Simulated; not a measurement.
# B2Si2H8: results and run times by method

B2Si2H8 has 12 atoms, and is taken here as neutral and with spin multiplicity 1. A run at the CCSD(T)/def2-SVP level (104 basis functions) took 3.3 s, on 2 threads of an Intel Xeon 6975P-C (Granite Rapids). Every run below took under ten seconds.

Neighbour distances: B–Si 1.98 Å, B–B 1.93 Å, Si–H 1.49 Å, B–H 1.21 Å. Single points, run with an electronic-structure code. Each run used 2 threads of an Intel Xeon 6975P-C (Granite Rapids).
- PBE0 (def2-TZVPD, 232 functions; also forces): 4.8 s; energy −633.15812 hartree, HOMO–LUMO gap 4.71 eV
- MP2 (def2-TZVPP, 258 functions; 12 frozen orbitals): 4.2 s; energy −632.35026 hartree, correlation energy −0.52411 hartree
- CCSD(T) (def2-SVP, 104 functions; 12 frozen orbitals): 3.3 s; energy −632.07929 hartree, correlation energy −0.50936 hartree

No ratio to PBE0/def2-TZVPD is drawn for MP2/def2-TZVPP or CCSD(T)/def2-SVP, since the runs differ in settings.

The CCSD(T)/def2-SVP run was launched with `dft run input.yaml --threads 2 --pin off --max-ram 4350MiB --events-out events.jsonl --progress --plain --runs-dir runs`.

Each time is the wall time of a single run on a shared host, where other jobs can slow it. The program was a development build of December 2026, and later builds may differ in speed. Unless noted, its times include a search for a lower state from other starts. The results hold for the settings shown, and need not be converged.
